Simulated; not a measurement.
# Sn4O5: results and run times by method

Sn4O5 has 9 atoms, and is taken here as neutral and with spin multiplicity 1. A run at the MP2/def2-SVP level (174 basis functions) took 5.0 s, on 4 threads of an AMD EPYC 7B13 (Zen 3), building on an earlier run. Every run below took under a minute.

Neighbour distances: Sn–Sn 2.98 Å, Sn–O 2.04 to 2.27 Å, O–O 1.54 Å. Single points, run with an electronic-structure code. Settings: no search from other starts; core potential; started from an earlier run. Each run used 4 threads of an AMD EPYC 7B13 (Zen 3).

| Method | Basis | Energy (hartree) | Correlation energy (hartree) | HOMO–LUMO gap (eV) | Dipole (D) | Wall time | Notes |
| --- | --- | --- | --- | --- | --- | --- | --- |
| PBE-D4 | def2-TZVP (355 functions) | −1233.34659 | – | 2.25 | 2.88 | 8.5 s | also forces |
| r²SCAN-D4 | def2-TZVP (355 functions) | −1233.84562 | – | 2.62 | – | 13 s |  |
| HSE06-D4 | def2-TZVP (355 functions) | −1233.29120 | – | 3.21 | – | 15 s |  |
| PBE0-D4 | def2-TZVP (355 functions) | −1233.31311 | – | 3.95 | – | 21 s |  |
| B2PLYP | def2-TZVP (355 functions) | −1232.64004 | – | – | – | 26 s | 21 frozen orbitals |
| MP2 | def2-SVP (174 functions) | −1228.82484 | −1.32953 | – | – | 5.0 s | 21 frozen orbitals |

No ratio to PBE-D4/def2-TZVP is drawn for the higher levels, since the runs differ in settings.

The MP2/def2-SVP run was launched with `dft run in.yaml --threads 4 --pin off --events-out ev --progress --plain --max-ram 4787MiB`.

Times are wall-clock times, each measured once on a shared host, where other jobs can slow it. The times of the program are those of a development build of December 2026. Results belong to these settings; their convergence is not shown here.
